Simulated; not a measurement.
What PBE and CCSD(T) cost for C2H6FGaS

C2H6FGaS (SMILES [CH3][Ga]([SH])[CH2]F) has 11 atoms, and is taken here as neutral and with spin multiplicity 1. A run at the CCSD(T)/def2-TZVPP level (267 basis functions) took 4.8 min, on 4 threads of an Arm Neoverse V2. Every run below took under five minutes.

Neighbour distances include: Ga–S 2.21 Å, Ga–C 1.96 to 1.99 Å, C–F 1.39 Å, S–H 1.34 Å. Single points, computed with an electronic-structure code. Each one ran with 4 threads of an Arm Neoverse V2.

Method     Basis                       Energy (hartree)  Correlation energy (hartree)  HOMO–LUMO gap (eV)  Dipole (D)  Wall time  Notes
PBE-D4     def2-TZVPP (267 functions)  −2502.17026       –                             4.73                1.03        2.8 s      also forces
r²SCAN-D4  def2-TZVPP (267 functions)  −2502.70665       –                             5.26                1.09        5.5 s      also forces
B3LYP-D4   def2-TZVPP (267 functions)  −2502.92073       –                             6.20                1.07        6.0 s      also forces
PBE0-D4    def2-TZVPP (267 functions)  −2502.25422       –                             6.71                –           3.7 s
ωB97X-V    def2-TZVPP (267 functions)  −2502.53903       –                             10.98               –           9.0 s
B2PLYP     def2-TZVPP (267 functions)  −2502.21086       –                             –                   –           6.5 s      17 frozen orbitals
MP2        def2-QZVPP (510 functions)  −2500.93900       −1.31468                      –                   –           28 s       17 frozen orbitals
CCSD(T)    def2-TZVPP (267 functions)  −2500.64814       −1.08308                      –                   –           4.8 min    17 frozen orbitals

At the same numerical settings on the same kind of machine, r²SCAN-D4/def2-TZVPP took about 2.0 times as long as PBE-D4/def2-TZVPP, and B3LYP-D4/def2-TZVPP about 2.1 times. No ratio to PBE-D4/def2-TZVPP is drawn for the other higher levels, since the runs differ in settings.

The CCSD(T)/def2-TZVPP run was launched with:
    dft run in.yaml --threads 4 --pin off --events-out ev --progress --plain --max-ram 10444MiB

Times are wall-clock times, each measured once on a shared host, where other jobs can slow it. The program was a development build of December 2026, and later builds may differ in speed. Unless noted, its times include a search for a lower state from other starts. The results hold for the settings shown, and need not be converged.
